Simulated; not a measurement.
# Ge7Si at 3 levels of theory: results, times and hardware

The system is a periodic cell of composition Ge7Si. A run at the HSE06 level (64 atoms, 1×1×1 k mesh) needed 40 s, on one NVIDIA GB300 GPU and 8 threads of an Arm Neoverse V2.

Cell: 64 atoms, space group P1, edges of 11.278 Å, angles of 90°, 22.41 Å³ per atom. Single points with forces, populations and analysis of states, run with an electronic-structure code. Settings: a 1×1×1 k mesh; no spin polarisation. Each run used one NVIDIA GB300 GPU and 8 threads of an Arm Neoverse V2.

| Method | Basis | Gap (eV) | Largest force (eV/Å) | Wall time |
| --- | --- | --- | --- | --- |
| PBE | PAW, 420 eV | 0.22 | 0.112 | 3.2 s |
| r²SCAN | PAW, 500 eV | 0.50 | 0.112 | 5.6 s |
| HSE06 | PAW, 420 eV | 0.93 | 0.106 | 40 s |

No ratio to PBE is drawn for r²SCAN or HSE06, because of different settings or a GPU on a shared host. The gap is 0.71 eV wider with HSE06 than with PBE.

The HSE06 run was launched with `dft run in.yaml --threads 8 --pin off --max-ram 118750MiB --runs-dir r --events-out ev --progress --plain --backend cuda --devices 0,`.

Times are wall-clock times, each measured once on a host shared with other jobs, which makes it rough. Other jobs may have used the GPU too. The program was a development build of December 2026, and later builds may differ in speed. Gaps are read on the k mesh, which can miss the band edges. Results belong to these settings; their convergence is not shown here.
